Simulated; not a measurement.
# What CAM-B3LYP and PBE0 cost for Si2N2H8

Si2N2H8 has 12 atoms, and is taken here with a charge of +1 and with spin multiplicity 2. A run at the PBE0-D3(BJ)/def2-TZVP level (184 basis functions) took 16 s, on 4 threads of an Intel Xeon Platinum 8581C (Emerald Rapids).

Neighbour distances: Si–N 1.73 Å, N–N 1.43 Å, Si–H 1.48 to 1.49 Å, N–H 1.01 Å. Single points with forces, run with an electronic-structure code. Settings: restricted open-shell. Hardware for each run: 4 threads of an Intel Xeon Platinum 8581C (Emerald Rapids).
- CAM-B3LYP-D3(BJ) (aug-pcseg-2, 376 functions; no search from other starts): 10 s; energy −692.99975 hartree
- PBE0-D3(BJ) (def2-TZVP, 184 functions): 16 s; energy −692.64346 hartree

No ratio is drawn from the two times, since the runs differ in settings.

The PBE0-D3(BJ)/def2-TZVP run was launched with `dft run in.yaml --threads 4 --pin off --events-out ev --progress --plain --max-ram 10444MiB`.

Times are wall-clock times, each measured once on a shared host, where other jobs can slow it. The program was a development build of December 2026, and later builds may differ in speed. Unless noted, its times include a search for a lower state from other starts. Results belong to these settings; their convergence is not shown here.
